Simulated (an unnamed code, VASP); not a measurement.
# How long does G₀W₀@PBE take for PbS?

The system is a periodic cell of composition PbS. A run at the G₀W₀@PBE level (4 atoms, 6×6×2 k mesh) finished in 15 min in the unnamed code, on 2 threads of an Arm Neoverse V2.

Cell: 4 atoms, edges of 4.997, 4.997 and 5.998 Å, angles of 90°, 90° and 120°, 32.42 Å³ per atom. Single points, computed with the unnamed code. Settings: no spin polarisation.

| Method | Basis | k mesh | Gap (eV) | Pressure (GPa) | Wall time | Hardware | Notes |
| --- | --- | --- | --- | --- | --- | --- | --- |
| LDA | PAW, 420 eV | 6×6×4 | 1.28 | −2.7 | 7.6 s | 2 threads, Arm Neoverse N1 | also forces, stress, bands on a path and fields on a grid |
| PBE | PAW, 420 eV | 6×6×4 | 1.42 | 0.8 | 17 s | 2 threads, Arm Neoverse N1 | also forces, stress and bands on a path |
| r²SCAN | PAW, 500 eV | 6×6×4 | 1.72 | 0.0 | 16 s | 2 threads, Arm Neoverse N1 | also forces, stress, bands on a path and fields on a grid |
| HSE06 | PAW, 420 eV | 6×6×4 | 1.96 | 0.0 | 6.5 min | 2 threads, Arm Neoverse N1 | also forces, stress, bands on a path and fields on a grid |
| PBE0 | PAW, 420 eV | 6×6×4 | 2.59 | 0.0 | 6.6 min | 2 threads, Arm Neoverse N1 | also forces, stress, bands on a path and fields on a grid |
| G₀W₀@PBE | PAW, 420 eV | 6×6×2 | 1.80 | – | 15 min | 2 threads, Arm Neoverse V2 | 487 empty bands; screening to 140 eV; contour deformation |

On like hardware and at like settings, PBE0 took about 52 times as long as LDA. No ratio to LDA is drawn for r²SCAN or G₀W₀@PBE, since the runs differ in hardware or settings. From PBE to HSE06 the gap goes from 1.42 to 1.96 eV. The 1.80 eV of G₀W₀@PBE is a quasiparticle gap; its starting point has 1.39 eV.

Starting cell: 4 atoms, edges of 5.025, 5.025 and 6.039 Å, angles of 90°, 90° and 120°, 33.02 Å³ per atom. Relaxations of cell and atoms, computed with VASP 6.6.1. Settings: plane waves to 600 eV with PAW (Pb_d, S); a 6×6×4 k mesh; no spin polarisation.

| Method | Relaxed volume (Å³/atom) | Gap (eV) |
| --- | --- | --- |
| PBEsol | 31.44 | 1.29 |
| r²SCAN | 32.44 | 1.73 |

The cell relaxes to 32.44 Å³ per atom with r²SCAN, against 31.44 with PBEsol.

The G₀W₀@PBE run was launched with `dft run input.yaml --threads 2 --pin off --max-ram 3686MiB --backend cpu --events-out ev --progress --plain --runs-dir out`.

Times are wall-clock times, each measured once on a host shared with other jobs, which makes it rough. The unnamed code was a development build of December 2026, and later builds may differ in speed. Gaps are read on the k mesh, which can miss the band edges. Results belong to these settings; their convergence is not shown here.
